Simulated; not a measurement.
# The cost of calculations on SiNH5S

SiNH5S has 8 atoms, and is taken here as neutral and with spin multiplicity 1. A run at the CCSD(T)/def2-TZVPP level (185 basis functions) needed 44 s, on 2 threads of an Arm Neoverse V1. Every run below took under a minute.

Neighbour distances include: N–S 1.74 Å, Si–N 2.03 Å, S–H 1.35 Å, Si–H 1.52 Å. Single points, run with an electronic-structure code. Settings: def2-TZVPP (185 functions). Each one ran with 2 threads of an Arm Neoverse V1.

| Method | Energy (hartree) | Correlation energy (hartree) | HOMO–LUMO gap (eV) | Wall time | Notes |
| --- | --- | --- | --- | --- | --- |
| PBE-D4 | −745.03496 | – | – | 1.9 s |  |
| r²SCAN-D4 | −745.33056 | – | – | 5.5 s |  |
| B3LYP-D4 | −745.47471 | – | – | 3.7 s |  |
| PBE0-D4 | −745.09658 | – | 4.05 | 3.6 s |  |
| ωB97M-V | −745.34710 | – | – | 13 s |  |
| CCSD(T) | −744.39225 | −0.59717 | – | 44 s | 11 frozen orbitals |

At the same numerical settings on the same kind of machine, r²SCAN-D4 took about 2.8 times as long as PBE-D4, ωB97M-V about 6.4 times and CCSD(T) about 23 times.

The CCSD(T) run was launched with `dft run in.yaml --threads 2 --pin off --events-out ev --progress --plain --max-ram 4352MiB`.

Times are wall-clock times, each measured once on a host shared with other jobs, which makes it rough. The program was a development build of December 2026, and later builds may differ in speed. Unless noted, its times include a search for a lower state from other starts. The results hold for the settings shown, and need not be converged.
